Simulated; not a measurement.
What PBE and full CI cost for S3

S3 has 3 atoms, and is taken here with a charge of −1 and with spin multiplicity 4, which need not be its ground state. A run at the full CI/STO-3G level (27 basis functions) finished in 1.6 s, on 1 thread of an Arm Neoverse V1. Every run below took under five minutes.

Neighbour distances: S–S 1.98 Å. Single points, computed with an electronic-structure code. Settings: STO-3G (27 functions); unrestricted. Each one ran with 1 thread of an Arm Neoverse V1.

Method    Energy (hartree)  Correlation energy (hartree)  Wall time  Notes
BLYP      −1180.87457       –                             6.9 s
PBE       −1180.45160       –                             7.8 s
r²SCAN    −1180.95886       –                             32 s
HF        −1179.18592       –                             0.80 s
B3LYP     −1180.98860       –                             24 s
HSE06     −1180.59297       –                             21 s
PBE0      −1180.61393       –                             11 s
B2PLYP    −1180.50218       –                             8.4 s      15 frozen orbitals
MP2       −1179.21124       −0.02532                      0.99 s     15 frozen orbitals
RPA@PBE   −1179.28943       −0.19770                      12 s       15 frozen orbitals
CCSD(T)   −1179.22983       −0.04391                      1.1 s      15 frozen orbitals
CCSDT     −1179.23037       −0.04445                      1.4 s      15 frozen orbitals
CCSDT(Q)  −1179.23038       −0.04446                      1.6 s      15 frozen orbitals
CCSDTQ    −1179.23039       −0.04447                      71 s       15 frozen orbitals
full CI   −1179.23039       –                             1.6 s      15 frozen orbitals

No ratio to PBE is drawn for the higher levels, because of different settings or searches for a lower state. CCSDTQ lies 0.56 millihartree below CCSD(T).

The full CI run was launched with:
    dft run in.yaml --threads 1 --pin off --max-ram 2610MiB --events-out events.jsonl --progress --plain --runs-dir runs

Each time is the wall time of a single run on a shared host, where other jobs can slow it. The program was a development build of December 2026, and later builds may differ in speed. Unless noted, its times include a search for a lower state from other starts. The results hold for the settings shown, and need not be converged.
